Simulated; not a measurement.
# How long does CCSDT(Q) take for GaPHS?

GaPHS has 4 atoms, and is taken here with a charge of +1 and with spin multiplicity 1. A run at the CCSDT(Q)/cc-pVDZ level (68 basis functions) finished in 26 s, on 1 thread of an Arm Neoverse V1.

Neighbour distances: Ga–P 2.46 Å, P–S 2.08 Å, S–H 1.35 Å. Single points, computed with an electronic-structure code. Settings: cc-pVDZ (68 functions). Each one ran with 1 thread of an Arm Neoverse V1.

| Method | Energy (hartree) | Correlation energy (hartree) | Wall time | Notes |
| --- | --- | --- | --- | --- |
| LDA | −2659.01670 | – | 12 s | unrestricted |
| PBE | −2664.07179 | – | 28 s | unrestricted |
| r²SCAN | −2664.61324 | – | 67 s | unrestricted; also forces |
| HF | −2661.81813 | – | 13 s | unrestricted |
| B3LYP | −2664.77169 | – | 36 s | unrestricted |
| ωB97M-V | −2664.53952 | – | 77 s | unrestricted; also forces |
| ωB97X-V | −2664.37722 | – | 53 s | unrestricted |
| B2PLYP | −2663.99850 | – | 41 s | 24 frozen orbitals; unrestricted |
| MP2 | −2662.08253 | −0.26454 | 19 s | 19 frozen orbitals; unrestricted; density fitting; also forces |
| RPA@PBE | −2662.25907 | −0.48831 | 37 s | 24 frozen orbitals; unrestricted |
| CCSD(T) | −2662.13056 | −0.33058 | 8.0 s | 24 frozen orbitals; also forces |
| CCSDT(Q) | −2662.13331 | −0.33333 | 26 s | 24 frozen orbitals |

No ratio to PBE is drawn for the higher levels, because of different settings or searches for a lower state. ⟨S²⟩ of the unrestricted determinant reaches 1.08, against 0.00 for a pure spin state. CCSDT(Q) lies 2.75 millihartree below CCSD(T).

The CCSDT(Q) run was launched with `dft run in.yaml --threads 1 --pin off --events-out ev --progress --plain --max-ram 2393MiB`.

Each time is the wall time of a single run on a shared host, where other jobs can slow it. The program was a development build of December 2026, and later builds may differ in speed. Unless noted, its times include a search for a lower state from other starts. The results hold for the settings shown, and need not be converged.
